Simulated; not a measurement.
# How long does PBE0 take for C39H23F3OS6?

C39H23F3OS6 has 72 atoms, and is taken here with a charge of +1 and with spin multiplicity 2. A run at the PBE0-D4/def2-SVP level (825 basis functions) took 30 s, on one NVIDIA H100 GPU and 5 threads of an AMD EPYC 7R13 (Zen 3). Every run below took under a minute.

Neighbour distances include: C–S 1.74 to 1.75 Å, C–F 1.31 to 1.35 Å, C–O 1.35 to 1.41 Å, C–C 1.35 to 1.46 Å. Single points, computed with an electronic-structure code. Settings: def2-SVP (825 functions); unrestricted; no search from other starts; density fitting. Hardware for each run: one NVIDIA H100 GPU and 5 threads of an AMD EPYC 7R13 (Zen 3).

| Method | Energy (hartree) | Wall time | Notes |
| --- | --- | --- | --- |
| PBE-D4 | −4258.46153 | 23 s | started from an earlier run |
| PBE0-D4 | −4258.71976 | 30 s |  |

No ratio is drawn from the two times, since the runs differ in settings.

The PBE0-D4 run was launched with `dft run in.yaml --threads 5 --pin off --events-out ev --progress --plain --max-ram 66560MiB --backend cuda --devices 0, --max-vram 37GiB`.

Each time is the wall time of a single run on a host shared with other jobs, which makes it rough. Other jobs may have used the GPU too. The program was a development build of December 2026, and later builds may differ in speed. Results belong to these settings; their convergence is not shown here.
